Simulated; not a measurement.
# What PBE and r²SCAN cost for YSn22O48

The system is a supercell of composition YSn22O48 with a charge of −4 per cell. A run at the r²SCAN level (71 atoms, 1×1×1 k mesh) needed 57 s, on 8 threads of an Intel Xeon Platinum 8259CL (Cascade Lake). Every run below took under a minute.

Cell: 71 atoms, edges of 9.655, 9.655 and 9.714 Å, angles of 90°, 12.75 Å³ per atom. Single points with forces, computed with an electronic-structure code. Settings: spin-polarised; total moment held. Each one ran with 8 threads of an Intel Xeon Platinum 8259CL (Cascade Lake).

| Method | Basis | k mesh | Gap (eV) | Largest force (eV/Å) | Net moment (μB) | Wall time |
| --- | --- | --- | --- | --- | --- | --- |
| PBE | PAW (an earlier set), 420 eV | 1×1×1 shifted | 0.10 | 0.160 | 1.00 | 42 s |
| r²SCAN | PAW (an earlier set), 500 eV | 1×1×1 | 0.12 | 0.603 | 1.00 | 57 s |

No ratio is drawn from the two times, since the runs differ in settings.

The r²SCAN run was launched with `dft run input.yaml --threads 8 --pin off --max-ram 19783MiB --backend cpu --events-out ev --progress --plain --runs-dir out`.

Each time is the wall time of a single run on a host shared with other jobs, which makes it rough. The program was a development build of December 2026, and later builds may differ in speed. With spin, its times can include a search for a lower state. Gaps lie between the cell's highest filled and lowest empty level on the k mesh. The results hold for the settings shown, and need not be converged.
